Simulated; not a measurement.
# What PBE and r²SCAN cost for SnSi6

The system is a crystal of composition SnSi6. A run at the r²SCAN level (7 atoms, 8×8×8 k mesh) needed 37 s, on 1 thread of an AMD EPYC (Zen 3). Every run below took under five minutes.

Cell: 7 atoms, space group Im-3m, edges of 5.798 Å, angles of 109.5°, 21.43 Å³ per atom. Single points with forces and stress, computed with an electronic-structure code. Settings: an 8×8×8 k mesh; no spin polarisation. Each one ran with 1 thread of an AMD EPYC (Zen 3).
- PBE (plane waves to 420 eV with PAW; also bands on a path, DOS, Bader charges and populations): 2.5 min; no gap, pressure 0.0 GPa
- r²SCAN (plane waves to 500 eV with PAW): 37 s; no gap, pressure −0.8 GPa

No cost ratio is given, since the runs differ in settings.

The r²SCAN run was launched with `dft run input.yaml --threads 1 --pin off --max-ram 2560MiB --backend cpu --events-out ev --progress --plain --runs-dir out`.

Each time is the wall time of a single run on a shared host, where other jobs can slow it. The program was a development build of December 2026, and later builds may differ in speed. The results hold for the settings shown, and need not be converged.
